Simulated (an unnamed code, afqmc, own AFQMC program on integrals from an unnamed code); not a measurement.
# Timings for AlO: PBE, CCSDT(Q) and more

AlO has 2 atoms, and is taken here with a charge of +1 and with spin multiplicity 5, which need not be its ground state. A run at the CCSDT(Q)/cc-pVTZ level (64 basis functions) finished in 1.7 min in the unnamed code, on 1 thread of an Intel Xeon at 2.5 GHz. Every run below took under five minutes.

Neighbour distances: Al–O 1.78 Å. Single points, computed with the unnamed code.

| Method | Basis | Energy (hartree) | Correlation energy (hartree) | Wall time | Hardware | Notes |
| --- | --- | --- | --- | --- | --- | --- |
| PBE | cc-pVTZ (64 functions) | −316.85623 | – | 5.0 s | 1 thread, Intel Xeon at 2.5 GHz | unrestricted |
| r²SCAN | 6-31G (22 functions) | −316.94451 | – | 2.6 s | 1 thread, Intel Xeon at 2.5 GHz | unrestricted; also forces |
| HF | cc-pVTZ (64 functions) | −316.35365 | – | 3.3 s | 1 thread, Intel Xeon at 2.5 GHz | unrestricted |
| B3LYP | cc-pVTZ (64 functions) | −317.09416 | – | 6.5 s | 1 thread, Intel Xeon at 2.5 GHz | unrestricted |
| r²SCANh | cc-pVTZ (64 functions) | −317.01950 | – | 9.6 s | 1 thread, Intel Xeon at 2.5 GHz | unrestricted |
| ωB97X-V | cc-pVTZ (64 functions) | −317.00441 | – | 21 s | 1 thread, Intel Xeon at 2.5 GHz | unrestricted |
| B2PLYP | cc-pVTZ (64 functions) | −316.92049 | – | 8.6 s | 1 thread, Intel Xeon at 2.5 GHz | 6 frozen orbitals; unrestricted |
| MP2 | 6-31G (22 functions) | −316.32986 | −0.05651 | 0.71 s | 1 thread, Intel Xeon at 2.5 GHz | no frozen orbitals; unrestricted; no search from other starts |
| RPA@PBE | cc-pVTZ (64 functions) | −316.65607 | −0.31909 | 11 s | 1 thread, Intel Xeon at 2.5 GHz | 6 frozen orbitals; unrestricted |
| MRCISD+Q(4,8) | 6-31G* (34 functions) | −316.42504 | – | 8.5 s | 1 thread, Intel Xeon at 2.5 GHz | frozen core; restricted open-shell |
| CCSD(T) | 6-31G (22 functions) | −316.33636 | −0.06302 | 2.3 s | 1 thread, Intel Xeon at 2.5 GHz | 6 frozen orbitals; unrestricted; also forces |
| CCSD(T) | def2-QZVPP (127 functions) | −316.55248 | −0.18694 | 6.5 s | 4 threads, Arm Neoverse V1 | 6 frozen orbitals; unrestricted |
| CCSDT(Q) | cc-pVTZ (64 functions) | −316.52795 | −0.17430 | 1.7 min | 1 thread, Intel Xeon at 2.5 GHz | 6 frozen orbitals; unrestricted |
| CCSDTQ | 6-31G (22 functions) | −316.33654 | −0.06319 | 31 s | 1 thread, Intel Xeon at 2.5 GHz | 6 frozen orbitals; unrestricted |
| full CI | 6-31G (22 functions) | −316.33646 | – | 12 s | 1 thread, Intel Xeon at 2.5 GHz | 6 frozen orbitals; restricted open-shell |
| full CI | cc-pVDZ (32 functions) | −316.44728 | – | 27 s | 1 × NVIDIA H100 + 2 threads, AMD EPYC 7R13 (Zen 3) | 6 frozen orbitals; restricted open-shell |

No ratio to PBE/cc-pVTZ is drawn for the higher levels, because of different hardware or settings or searches for a lower state. CCSDTQ/6-31G lies 0.18 millihartree below CCSD(T)/6-31G. A busy host probably lengthened several of these runs.

Another geometry was used too. Neighbour distances: Al–O 1.73 Å. Single point, computed with afqmc (an in-house AFQMC program). Settings: 6-31G (22 functions); unrestricted; 8 correlated electrons; integrals made beforehand. AFQMC/HF (phaseless, with the HF trial state; statistical error 0.45 millihartree) result: energy −316.32036 hartree.

The CCSDT(Q)/cc-pVTZ run was launched with `dft run in.yaml --threads 1 --pin off --events-out ev --progress --plain --max-ram 2393MiB`.

Times are wall-clock times, each measured once on a shared host, where other jobs can slow it. Other jobs may have used the GPU too. The times of the unnamed code are those of a development build of December 2026. Unless noted, its times include a search for a lower state from other starts. The results hold for the settings shown, and need not be converged.
